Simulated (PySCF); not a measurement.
# Timings for CHNTb: HF and CAM-B3LYP

CHNTb has 4 atoms, and is taken here with a charge of +3 and with spin multiplicity 1. A run at the CAM-B3LYP level (66 basis functions) took 2.2 s in PySCF, on 2 threads of an Arm Neoverse V1, building on an earlier run. Every run below took under ten seconds.

Neighbour distances: Tb–N 2.22 Å, C–N 1.17 Å, C–H 1.12 Å. Single points with forces, computed with PySCF 2.14.0. Settings: Tb lcecp-1-SVP with ECP54, N def2-SVP, C def2-SVP, H def2-SVP (66 functions); density fitting; 8 f electrons in the core, outside the multiplicity; started from an earlier run. Hardware for each run: 2 threads of an Arm Neoverse V1.

| Method | Energy (hartree) | HOMO–LUMO gap (eV) | Wall time |
| --- | --- | --- | --- |
| HF | −127.66849 | 13.79 | 0.90 s |
| CAM-B3LYP | −128.44927 | 9.64 | 2.2 s |

No cost ratio is given, because of a start from an earlier run.

The CAM-B3LYP run was launched with `OMP_NUM_THREADS=2 python run.py`.

Times are wall-clock times, each measured once on a host shared with other jobs, which makes it rough. Results belong to these settings; their convergence is not shown here.
